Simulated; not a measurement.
# The cost of calculations on C4H10BNSi

C4H10BNSi (SMILES C#CCB(C)N[SiH3]) has 17 atoms, and is taken here as neutral and with spin multiplicity 1. A run at the r²SCAN-D4/def2-SVP level (152 basis functions) finished in 2.1 s, on 4 threads of an Arm Neoverse V1.

Neighbour distances include: Si–N 1.74 Å, C–C 1.20 to 1.45 Å, B–N 1.40 Å, B–C 1.58 to 1.60 Å. Single points, run with an electronic-structure code. Each one ran with 4 threads of an Arm Neoverse V1.
- r²SCAN-D4 (def2-SVP, 152 functions; no search from other starts): 2.1 s; energy −527.10193 hartree
- HF (STO-3G, 49 functions): 0.20 s; energy −519.17535 hartree

No cost ratio is given, since the runs differ in settings.

The r²SCAN-D4/def2-SVP run was launched with `dft run input.yaml --threads 4 --pin off --max-ram 7830MiB --events-out events.jsonl --progress --plain --runs-dir runs`.

Times are wall-clock times, each measured once on a host shared with other jobs, which makes it rough. The times of the program are those of a development build of December 2026. Unless noted, its times include a search for a lower state from other starts. The results hold for the settings shown, and need not be converged.
